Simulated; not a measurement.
# GeSi6 at 7 levels of theory: results, times and hardware

GeSi6 has 7 atoms, and is taken here with a charge of −1 and with spin multiplicity 2. A run at the RPA@PBE/def2-TZVPD level (312 basis functions) took 21 s, on 4 threads of an Intel Xeon Platinum 8175M (Skylake), building on an earlier run. Every run below took under a minute.

Neighbour distances: Ge–Si 2.60 to 2.71 Å, Si–Si 2.34 to 2.67 Å. Single points, computed with an electronic-structure code. Settings: unrestricted; no search from other starts. Each one ran with 4 threads of an Intel Xeon Platinum 8175M (Skylake).

| Method | Basis | Energy (hartree) | Correlation energy (hartree) | Wall time | Notes |
| --- | --- | --- | --- | --- | --- |
| PBE-D4 | def2-TZVPD (312 functions) | −3812.93627 | – | 16 s | started from an earlier run; also forces |
| B97M-V | def2-TZVPD (312 functions) | −3813.25772 | – | 43 s | started from an earlier run |
| r²SCAN-D4 | def2-TZVPD (312 functions) | −3813.92159 | – | 32 s | started from an earlier run |
| HF | STO-3G (72 functions) | −3765.03390 | – | 2.1 s |  |
| PBE0-D4 | def2-TZVPD (312 functions) | −3813.11697 | – | 35 s | started from an earlier run |
| MP2 | def2-TZVPD (312 functions) | −3809.90981 | −0.96332 | 36 s | 39 frozen orbitals; started from an earlier run |
| RPA@PBE | def2-TZVPD (312 functions) | −3810.34790 | −1.50007 | 21 s | 39 frozen orbitals; started from an earlier run |

No ratio to PBE-D4/def2-TZVPD is drawn for the higher levels, since the runs differ in settings. The highest filled level lies above zero in at least one run, where the extra charge is then held only by the finite basis.

The RPA@PBE/def2-TZVPD run was launched with `dft run in.yaml --threads 4 --pin off --events-out ev --progress --plain --max-ram 4787MiB`.

Times are wall-clock times, each measured once on a shared host, where other jobs can slow it. The program was a development build of December 2026, and later builds may differ in speed. Results belong to these settings; their convergence is not shown here.
